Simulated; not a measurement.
# C2H4BClO at 11 levels of theory: results, times and hardware

C2H4BClO has 9 atoms, and is taken here as neutral and with spin multiplicity 1. A run at the CCSD(T)/def2-TZVPP level (222 basis functions) took 2.2 min, on 2 threads of an Arm Neoverse V2. Every run below took under five minutes.

Neighbour distances include: C–Cl 1.77 Å, C–O 1.43 Å, B–O 1.37 Å, C–C 1.53 Å. Single points, run with an electronic-structure code. Each one ran with 2 threads of an Arm Neoverse V2.

| Method | Basis | Energy (hartree) | Correlation energy (hartree) | HOMO–LUMO gap (eV) | Dipole (D) | Wall time | Notes |
| --- | --- | --- | --- | --- | --- | --- | --- |
| LDA | def2-TZVPP (222 functions) | −635.96048 | – | 5.30 | – | 1.6 s |  |
| revPBE-D4 | def2-TZVPP (222 functions) | −638.87374 | – | 5.48 | – | 2.7 s |  |
| B97M-V | def2-TZVPP (222 functions) | −638.86154 | – | 6.14 | – | 12 s |  |
| r²SCAN-D4 | def2-TZVPP (222 functions) | −638.85916 | – | 6.08 | 2.14 | 7.0 s | also forces |
| HSE06-D4 | def2-TZVPP (222 functions) | −638.61704 | – | 7.02 | – | 3.9 s |  |
| PBE0-D4 | def2-TZVPP (222 functions) | −638.63483 | – | 7.81 | – | 3.6 s |  |
| r²SCAN0-D4 | def2-TZVPP (222 functions) | −638.83614 | – | 8.22 | – | 6.5 s |  |
| PBE-QIDH | def2-TZVPP (222 functions) | −638.51874 | – | – | – | 7.5 s | 9 frozen orbitals |
| MP2 | def2-QZVPP (418 functions) | −638.14249 | −0.91610 | – | – | 26 s | 9 frozen orbitals |
| RPA@PBE | def2-TZVPP (222 functions) | −638.52777 | −1.37687 | – | – | 7.0 s | 9 frozen orbitals |
| CCSD(T) | def2-TZVPP (222 functions) | −638.13186 | −0.92638 | – | – | 2.2 min | 9 frozen orbitals |

At the same numerical settings on the same kind of machine, PBE-QIDH/def2-TZVPP took about 4.7 times as long as LDA/def2-TZVPP, RPA@PBE/def2-TZVPP about 4.4 times and CCSD(T)/def2-TZVPP about 84 times. No ratio to LDA/def2-TZVPP is drawn for r²SCAN-D4/def2-TZVPP or MP2/def2-QZVPP, since the runs differ in settings.

The CCSD(T)/def2-TZVPP run was launched with `dft run in.yaml --threads 2 --pin off --events-out ev --progress --plain --max-ram 4352MiB`.

Each time is the wall time of a single run on a shared host, where other jobs can slow it. The program was a development build of December 2026, and later builds may differ in speed. Unless noted, its times include a search for a lower state from other starts. Results belong to these settings; their convergence is not shown here.
